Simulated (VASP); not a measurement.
# Na2P3HO9 at 2 levels of theory: results, times and hardware

The system is a periodic cell of composition Na2P3HO9. A run at the r²SCAN level (30 atoms, 3×3×3 k mesh) finished in 9.2 min in VASP, on one NVIDIA H100 GPU and 1 MPI rank on an AMD EPYC 7R13 (Zen 3). Every run below took under ten minutes.

Cell: 30 atoms, space group P-1, edges of 6.789, 7.269 and 7.857 Å, angles of 92.3°, 102.5° and 90°, 12.60 Å³ per atom. Single points with forces, stress and field gradients, run with VASP 6.6.1. Settings: plane waves to 520 eV with PAW (H, Na_pv, O, P); a 3×3×3 k mesh; no spin polarisation.

| Method | Gap (eV) | Pressure (GPa) | Largest force (eV/Å) | Wall time | Hardware |
| --- | --- | --- | --- | --- | --- |
| PBE | 5.23 | −0.1 | 0.180 | 8.2 min | 1 MPI rank, Intel Xeon 6975P-C (Granite Rapids) |
| r²SCAN | 5.90 | −5.5 | 0.889 | 9.2 min | 1 × NVIDIA H100 + 1 MPI rank, AMD EPYC 7R13 (Zen 3) |

No cost ratio is given, since the runs differ in hardware and settings. The gap is 0.67 eV wider with r²SCAN than with PBE. The time of r²SCAN includes a first step with PBE, which took 3.0 min. A busy host probably lengthened the run of r²SCAN.

Each step of the r²SCAN run was launched with `mpirun -np 1 vasp_std > vasp.out`.

Each time is the wall time of a single run on a shared host, where other jobs can slow it. Other jobs may have used the GPU too. Gaps are read on the k mesh, which can miss the band edges. Results belong to these settings; their convergence is not shown here.
